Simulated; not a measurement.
# Timings for NaGa11O17: PBE, HSE06 and more

The system is a supercell of composition NaGa11O17 with a charge of +1 per cell. A run at the HSE06 level (29 atoms, 1×1×1 shifted k mesh) finished in 47 s, on 8 threads of an Intel Xeon Platinum 8488C (Sapphire Rapids), building on an earlier run.

Cell: 29 atoms, edges of 9.250, 5.877 and 6.416 Å, angles of 103.3°, 103.9° and 90°, 11.34 Å³ per atom. Single points with forces, computed with an electronic-structure code. Settings: a 1×1×1 shifted k mesh; spin-polarised; total moment held. Each run used 8 threads of an Intel Xeon Platinum 8488C (Sapphire Rapids).
- PBE (plane waves to 550 eV with PAW (an earlier set)): 4.4 s; gap 0.23 eV, largest force 0.024 eV/Å, net moment 1.00 μB
- r²SCAN (plane waves to 500 eV with PAW (an earlier set)): 6.4 s; gap 0.61 eV, largest force 0.483 eV/Å, net moment 1.00 μB
- HSE06 (plane waves to 420 eV with PAW (an earlier set); started from an earlier run; also populations, field gradients and analysis of states): 47 s; gap 1.96 eV, largest force 0.882 eV/Å, net moment 1.00 μB

No ratio to PBE is drawn for r²SCAN or HSE06, since the runs differ in settings. At one k point in this cell, the results of HSE06 may be off.

The HSE06 run was launched with `dft run input.yaml --threads 8 --pin off --max-ram 18841MiB --backend cpu --events-out ev --progress --plain --runs-dir out`.

Times are wall-clock times, each measured once on a shared host, where other jobs can slow it. The program was a development build of December 2026, and later builds may differ in speed. With spin, its times can include a search for a lower state. Gaps lie between the cell's highest filled and lowest empty level on the k mesh. The 1×1×1 mesh is coarse, and a denser one would cost more. The results hold for the settings shown, and need not be converged.
